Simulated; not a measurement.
# CH2BNO2: results and run times by method

CH2BNO2 (SMILES O=C1NB1O) has 7 atoms, and is taken here as neutral and with spin multiplicity 1. A run at the CCSD(T)/def2-TZVPP level (183 basis functions) took 64 s, on 2 threads of an Arm Neoverse V2. Every run below took under five minutes.

Neighbour distances include: C–O 1.19 Å, C–N 1.41 Å, B–O 1.34 Å, B–N 1.40 Å. Single points, computed with an electronic-structure code. Each run used 2 threads of an Arm Neoverse V2.

| Method | Basis | Energy (hartree) | Correlation energy (hartree) | HOMO–LUMO gap (eV) | Dipole (D) | Wall time | Notes |
| --- | --- | --- | --- | --- | --- | --- | --- |
| LDA | def2-TZVPP (183 functions) | −267.38106 | – | 4.14 | – | 1.0 s |  |
| revPBE-D4 | def2-TZVPP (183 functions) | −269.44519 | – | 4.29 | – | 1.6 s |  |
| B97M-V | def2-TZVPP (183 functions) | −269.46488 | – | 4.97 | – | 7.0 s |  |
| r²SCAN-D4 | def2-TZVPP (183 functions) | −269.36777 | – | 4.74 | 5.00 | 3.9 s | also forces |
| BHLYP-D4 | def2-TZVPP (183 functions) | −269.36587 | – | 9.24 | – | 2.2 s |  |
| HSE06-D4 | def2-TZVPP (183 functions) | −269.19572 | – | 5.98 | – | 2.5 s |  |
| PBE0-D4 | def2-TZVPP (183 functions) | −269.20860 | – | 6.78 | – | 2.2 s |  |
| B2PLYP | def2-TZVPP (183 functions) | −269.31430 | – | – | – | 4.1 s | 5 frozen orbitals |
| MP2 | def2-QZVPP (345 functions) | −269.02405 | −0.97672 | – | – | 14 s | 5 frozen orbitals |
| RPA@PBE | def2-TZVPP (183 functions) | −269.36620 | −1.38809 | – | – | 4.1 s | 5 frozen orbitals |
| CCSD(T) | def2-TZVPP (183 functions) | −268.98985 | −0.95467 | – | – | 64 s | 5 frozen orbitals |

With matching settings and hardware, B2PLYP/def2-TZVPP took about 4.1 times as long as LDA/def2-TZVPP, RPA@PBE/def2-TZVPP about 4.1 times and CCSD(T)/def2-TZVPP about 64 times. No ratio to LDA/def2-TZVPP is drawn for r²SCAN-D4/def2-TZVPP or MP2/def2-QZVPP, since the runs differ in settings.

The CCSD(T)/def2-TZVPP run was launched with `dft run in.yaml --threads 2 --pin off --events-out ev --progress --plain --max-ram 4352MiB`.

Times are wall-clock times, each measured once on a shared host, where other jobs can slow it. The program was a development build of December 2026, and later builds may differ in speed. Unless noted, its times include a search for a lower state from other starts. The results hold for the settings shown, and need not be converged.
